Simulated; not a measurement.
# TaH3O3Cl2: results and run times by method

TaH3O3Cl2 has 9 atoms, and is taken here with a charge of +1 and with spin multiplicity 2. A run at the RPA@HF/def2-SVP level (125 basis functions) needed 17 s, on 8 threads of an Arm Neoverse V1. Every run below took under five minutes.

Neighbour distances: Ta–Cl 2.31 to 2.41 Å, Ta–O 1.85 to 1.90 Å, O–H 0.95 to 0.96 Å. Single points, computed with an electronic-structure code. Settings: unrestricted. Hardware for each run: 8 threads of an Arm Neoverse V1.
- PBE (ANO-RCC-VTZP, 304 functions; also forces): 93 s; energy −16757.41722 hartree
- RPA@HF (def2-SVP, 125 functions; 13 frozen orbitals; core potential): 17 s; energy −1202.32662 hartree, correlation energy −1.18282 hartree

No cost ratio is given, since the runs differ in settings.

Another geometry was used too. Neighbour distances: Ta–Cl 2.32 to 2.41 Å, Ta–O 1.86 to 1.90 Å, O–H 0.96 Å. Single point, run with an electronic-structure code. Settings: def2-SVPD (182 functions); unrestricted; core potential. PBE0 took 30 s on 2 threads of an Intel Xeon 6975P-C (Granite Rapids). Result: energy −1203.80800 hartree.

The RPA@HF/def2-SVP run was launched with `dft run in.yaml --threads 8 --pin off --events-out ev --progress --plain --max-ram 18278MiB`.

Each time is the wall time of a single run on a host shared with other jobs, which makes it rough. The times of the program are those of a development build of December 2026. Unless noted, its times include a search for a lower state from other starts. The results hold for the settings shown, and need not be converged.
